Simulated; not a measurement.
# The cost of calculations on Be2S5

The system is a periodic cell of composition Be2S5. A run at the r²SCAN level (14 atoms, 4×4×4 k mesh) took 5.1 min, on 1 thread of an AMD EPYC 9R45 (Zen 5).

Cell: 14 atoms, space group P1, edges of 6.851, 6.865 and 10.316 Å, angles of 68.9°, 77.5° and 60.3°, 28.04 Å³ per atom. Single points, computed with an electronic-structure code. Settings: a 4×4×4 k mesh; no spin polarisation. Each run used 1 thread of an AMD EPYC 9R45 (Zen 5).

| Method | Basis | Gap (eV) | Pressure (GPa) | Largest force (eV/Å) | Wall time | Notes |
| --- | --- | --- | --- | --- | --- | --- |
| PBE | PAW, 420 eV | 2.59 | – | – | 36 s | started from an earlier run; also analysis of states |
| r²SCAN | PAW, 500 eV | 2.90 | −0.8 | 0.248 | 5.1 min | also forces, stress, bands on a path, DOS, populations and fields on a grid |

No cost ratio is given, since the runs differ in settings.

The r²SCAN run was launched with `dft run input.yaml --threads 1 --pin off --max-ram 2560MiB --backend cpu --events-out ev --progress --plain --runs-dir out`.

Times are wall-clock times, each measured once on a host shared with other jobs, which makes it rough. The program was a development build of December 2026, and later builds may differ in speed. Gaps are read on the k mesh, which can miss the band edges. Results belong to these settings; their convergence is not shown here.
